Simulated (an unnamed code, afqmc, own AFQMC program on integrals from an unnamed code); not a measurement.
# Timings for BGeH3: PBE, CCSDT(Q) and more

BGeH3 has 5 atoms, and is taken here with a charge of +1 and with spin multiplicity 2. A run at the CCSDT(Q)/cc-pVDZ level (56 basis functions) needed 21 s in the unnamed code, on 1 thread of an Arm Neoverse V2.

Neighbour distances: B–Ge 1.95 Å, Ge–H 1.53 to 1.54 Å, B–H 1.19 Å. Single points, run with the unnamed code. Settings: unrestricted.

| Method | Basis | Energy (hartree) | Correlation energy (hartree) | Wall time | Hardware | Notes |
| --- | --- | --- | --- | --- | --- | --- |
| PBE | cc-pVDZ (56 functions) | −2102.82703 | – | 3.0 s | 1 thread, Arm Neoverse V2 |  |
| r²SCAN | cc-pVDZ (56 functions) | −2103.16065 | – | 7.5 s | 1 thread, Arm Neoverse V2 |  |
| HF | cc-pVDZ (56 functions) | −2101.37864 | – | 1.5 s | 1 thread, Arm Neoverse V2 |  |
| B3LYP | cc-pVDZ (56 functions) | −2103.24525 | – | 2.2 s | 1 thread, Arm Neoverse V2 |  |
| PBE0 | cc-pVDZ (56 functions) | −2102.89115 | – | 2.4 s | 1 thread, Arm Neoverse V2 |  |
| ωB97M-V | cc-pVDZ (56 functions) | −2103.05175 | – | 8.5 s | 1 thread, Arm Neoverse V2 |  |
| B2PLYP | cc-pVDZ (56 functions) | −2102.73875 | – | 2.9 s | 1 thread, Arm Neoverse V2 | 15 frozen orbitals |
| RPA@PBE | cc-pVDZ (56 functions) | −2101.65087 | −0.30138 | 3.7 s | 1 thread, Arm Neoverse V2 | 15 frozen orbitals |
| CCSD(T) | cc-pVDZ (56 functions) | −2101.55259 | −0.17395 | 4.2 s | 1 thread, Arm Neoverse V2 | 15 frozen orbitals |
| CCSD(T) | cc-pVTZ (115 functions) | −2101.66222 | −0.20463 | 6.0 s | 1 × NVIDIA H100 + 2 threads, AMD EPYC 7R13 (Zen 3) | 15 frozen orbitals; also forces |
| CCSDT | cc-pVDZ (56 functions) | −2101.55383 | −0.17519 | 16 s | 1 thread, Arm Neoverse V2 | 15 frozen orbitals |
| CCSDT(Q) | cc-pVDZ (56 functions) | −2101.55403 | −0.17539 | 21 s | 1 thread, Arm Neoverse V2 | 15 frozen orbitals |

No ratio to PBE/cc-pVDZ is drawn for the higher levels, because of different hardware or settings or searches for a lower state. CCSDT(Q)/cc-pVDZ lies 1.44 millihartree below CCSD(T)/cc-pVDZ.

Another geometry was used too. Neighbour distances: B–Ge 1.89 Å, Ge–H 1.53 Å, B–H 1.18 Å. Single point, run with afqmc (an in-house AFQMC program). Settings: cc-pVTZ (115 functions); unrestricted; 9 correlated electrons; integrals made beforehand. AFQMC/CISD (phaseless, with the CISD trial state; statistical error 0.20 millihartree) result: energy −2101.67822 hartree.

The CCSDT(Q)/cc-pVDZ run was launched with `dft run in.yaml --threads 1 --pin off --events-out ev --progress --plain --max-ram 2393MiB`.

Each time is the wall time of a single run on a host shared with other jobs, which makes it rough. Other jobs may have used the GPU too. The times of the unnamed code are those of a development build of December 2026. Unless noted, its times include a search for a lower state from other starts. Results belong to these settings; their convergence is not shown here.
